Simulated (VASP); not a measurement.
# How long does PBE0 take for Mg24H47?

The system is a supercell of composition Mg24H47. A run at the PBE0 level (71 atoms, 1×1×1 k mesh) took 5.6 min in VASP, on one NVIDIA H100 GPU and 1 MPI rank on an AMD EPYC 7R13 (Zen 3).

Cell: 71 atoms, edges of 8.954, 8.954 and 9.023 Å, angles of 90°, 10.19 Å³ per atom. Single point with forces, stress and populations, computed with VASP 6.6.1. Settings: plane waves to 520 eV with PAW (H, Mg); a 1×1×1 k mesh; spin-polarised; total moment held. PBE0 (PRECFOCK = Fast) took 5.6 min on one NVIDIA H100 GPU and 1 MPI rank on an AMD EPYC 7R13 (Zen 3). Result: pressure 0.0 GPa, largest force 0.010 eV/Å, net moment 1.00 μB.

The time of PBE0 includes a first step with PBE, which took 1.8 min.

Cell: 71 atoms, edges of 8.954, 8.954 and 9.023 Å, angles of 90°, 10.19 Å³ per atom. Its atoms' positions may differ from those above. Single point with forces, stress and populations, run with VASP 6.6.1. Settings: plane waves to 520 eV with PAW (H, Mg); a 1×1×1 k mesh; spin-polarised; total moment held. HSE06 (PRECFOCK = Fast) took 10 min on one NVIDIA H100 GPU and 1 MPI rank on an AMD EPYC 7R13 (Zen 3). Result: pressure 0.0 GPa, largest force 0.016 eV/Å, net moment 1.00 μB.

The time of HSE06 includes a first step with PBE, which took 1.9 min.

Each step of the PBE0 run was launched with `mpirun -np 1 vasp_gam > vasp.out`.

Times are wall-clock times, each measured once on a shared host, where other jobs can slow it. Other jobs may have used the GPU too. The 1×1×1 mesh is coarse, and a denser one would cost more. Results belong to these settings; their convergence is not shown here.
